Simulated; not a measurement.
# CH6O2SiZn at 11 levels of theory: results, times and hardware

CH6O2SiZn (SMILES C[O][Zn][O][SiH3]) has 11 atoms, and is taken here as neutral and with spin multiplicity 1. A run at the CCSD(T)/def2-TZVPP level (283 basis functions) finished in 4.0 s, on one NVIDIA H100 GPU and 2 threads of an AMD EPYC 7R13 (Zen 3). Every run below took under ten seconds.

Neighbour distances include: Zn–O 1.75 to 1.76 Å, Si–O 1.62 Å, C–O 1.40 Å, Si–H 1.49 Å. Single points, run with an electronic-structure code. Each one ran with one NVIDIA H100 GPU and 2 threads of an AMD EPYC 7R13 (Zen 3).

| Method | Basis | Energy (hartree) | Correlation energy (hartree) | HOMO–LUMO gap (eV) | Dipole (D) | Wall time | Notes |
| --- | --- | --- | --- | --- | --- | --- | --- |
| LDA | def2-TZVPP (283 functions) | −2255.67182 | – | 3.90 | – | 2.6 s |  |
| revPBE-D4 | def2-TZVPP (283 functions) | −2260.97180 | – | 4.02 | – | 2.3 s |  |
| B97M-V | def2-TZVPP (283 functions) | −2260.72280 | – | 4.41 | – | 2.7 s |  |
| r²SCAN-D4 | def2-TZVPP (283 functions) | −2261.06210 | – | 4.55 | 1.46 | 4.1 s | also forces |
| HSE06-D4 | def2-TZVPP (283 functions) | −2260.60027 | – | 5.62 | – | 3.2 s |  |
| PBE0-D4 | def2-TZVPP (283 functions) | −2260.61816 | – | 6.40 | – | 2.1 s |  |
| r²SCANh-D4 | def2-TZVPP (283 functions) | −2261.03314 | – | 5.46 | – | 2.5 s |  |
| PBE-QIDH | def2-TZVPP (283 functions) | −2260.26117 | – | – | – | 2.4 s | 17 frozen orbitals |
| MP2 | def2-QZVPP (521 functions) | −2259.41971 | −1.37770 | – | – | 3.8 s | 17 frozen orbitals |
| RPA@PBE | def2-TZVPP (283 functions) | −2259.78686 | −1.90385 | – | – | 3.4 s | 17 frozen orbitals |
| CCSD(T) | def2-TZVPP (283 functions) | −2259.28961 | −1.31028 | – | – | 4.0 s | 17 frozen orbitals |

No ratio to LDA/def2-TZVPP is drawn for the higher levels, because of different settings or a GPU on a shared host.

The CCSD(T)/def2-TZVPP run was launched with `dft run in.yaml --threads 2 --pin off --events-out ev --progress --plain --max-ram 22528MiB --backend cuda --devices 0, --max-vram 18GiB`.

Each time is the wall time of a single run on a shared host, where other jobs can slow it. Other jobs may have used the GPU too. The times of the program are those of a development build of December 2026. Unless noted, its times include a search for a lower state from other starts. The results hold for the settings shown, and need not be converged.
